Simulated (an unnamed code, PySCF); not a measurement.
# How long does CCSD(T) take for CH6ClInSi?

CH6ClInSi (SMILES [CH3][In]([SiH3])[Cl]) has 10 atoms, and is taken here as neutral and with spin multiplicity 1. A run at the CCSD(T)/def2-SVP level (106 basis functions) needed 31 s in the unnamed code, on 1 thread of an Intel Xeon 6975P-C (Granite Rapids).

Neighbour distances include: In–Cl 2.37 Å, In–Si 2.56 Å, In–C 2.14 Å, Si–H 1.48 to 1.49 Å. Single points, run with the unnamed code. Settings: def2-SVP (106 functions); core potential. Hardware for each run: 1 thread of an Intel Xeon 6975P-C (Granite Rapids).

| Method | Energy (hartree) | Correlation energy (hartree) | HOMO–LUMO gap (eV) | Wall time | Notes |
| --- | --- | --- | --- | --- | --- |
| BLYP | −981.22208 | – | 3.66 | 6.0 s |  |
| SVWN5 | −977.94765 | – | 3.67 | 4.2 s |  |
| r²SCAN | −981.30770 | – | 4.21 | 11 s |  |
| HF | −978.78756 | – | 10.71 | 3.3 s |  |
| B3LYP | −981.42400 | – | 5.13 | 6.9 s |  |
| PBE0 | −980.99452 | – | 5.61 | 6.9 s |  |
| ωB97X | −981.34271 | – | 9.59 | 23 s |  |
| MP2 | −979.25230 | −0.46474 | – | 3.9 s | 15 frozen orbitals |
| CCSD(T) | −979.32586 | −0.53830 | – | 31 s | 15 frozen orbitals |

At the same numerical settings on the same kind of machine, r²SCAN took about 1.8 times as long as BLYP, PBE0 about 1.2 times and MP2 about 0.65 times. A ratio under one can come from fewer iterations or a quieter host. No ratio to BLYP is drawn for CCSD(T), since the runs differ in settings. MP2 gives 86 % of the correlation energy of CCSD(T).

The geometry is the same as above. Single points, run with PySCF 2.14.0. Each one ran with 1 thread of an Intel Xeon at 2.7 GHz.

| Method | Basis | Energy (hartree) | Correlation energy (hartree) | HOMO–LUMO gap (eV) | Dipole (D) | Notes |
| --- | --- | --- | --- | --- | --- | --- |
| PBE | STO-3G (56 functions) | −6466.49316 | – | 3.81 | 3.08 | also forces |
| HF | STO-3G (56 functions) | −6464.08126 | – | 12.72 | 3.86 | also forces |
| PBE0 | STO-3G (56 functions) | −6466.95673 | – | 6.25 | 3.40 | also forces |
| MP2 | def2-TZVP (191 functions) | −979.85895 | −0.76152 | – | – | 15 frozen orbitals; core potential; also forces |
| CCSD(T) | def2-SVP (106 functions) | −979.32586 | −0.53830 | – | – | 15 frozen orbitals; core potential |

The CCSD(T)/def2-SVP (unnamed code) run was launched with `dft run input.yaml --threads 1 --pin off --max-ram 2610MiB --events-out events.jsonl --progress --plain --runs-dir runs`.

Times are wall-clock times, each measured once on a shared host, where other jobs can slow it. The unnamed code was a development build of December 2026, and later builds may differ in speed. Unless noted, its times include a search for a lower state from other starts. Results belong to these settings; their convergence is not shown here.
